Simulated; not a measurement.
# Timings for SnSi2H5Cl: HF and r²SCAN

SnSi2H5Cl (SMILES [SiH2]=[Sn]([SiH3])[Cl]) has 9 atoms, and is taken here as neutral and with spin multiplicity 1. A run at the r²SCAN-D4/def2-SVP level (105 basis functions) finished in 1.6 s, on 2 threads of an Intel Xeon 6975P-C (Granite Rapids).

Neighbour distances: Sn–Cl 2.43 Å, Sn–Si 2.58 to 2.66 Å, Si–H 1.46 to 1.48 Å. Single points, computed with an electronic-structure code. Each run used 2 threads of an Intel Xeon 6975P-C (Granite Rapids).
- r²SCAN-D4 (def2-SVP, 105 functions; no search from other starts; core potential): 1.6 s; energy −1256.15190 hartree, HOMO–LUMO gap 1.72 eV
- HF (STO-3G, 59 functions): 0.50 s; energy −6992.00066 hartree

No cost ratio is given, since the runs differ in settings.

The r²SCAN-D4/def2-SVP run was launched with `dft run input.yaml --threads 2 --pin off --max-ram 4350MiB --events-out events.jsonl --progress --plain --runs-dir runs`.

Each time is the wall time of a single run on a host shared with other jobs, which makes it rough. The program was a development build of December 2026, and later builds may differ in speed. Unless noted, its times include a search for a lower state from other starts. Results belong to these settings; their convergence is not shown here.
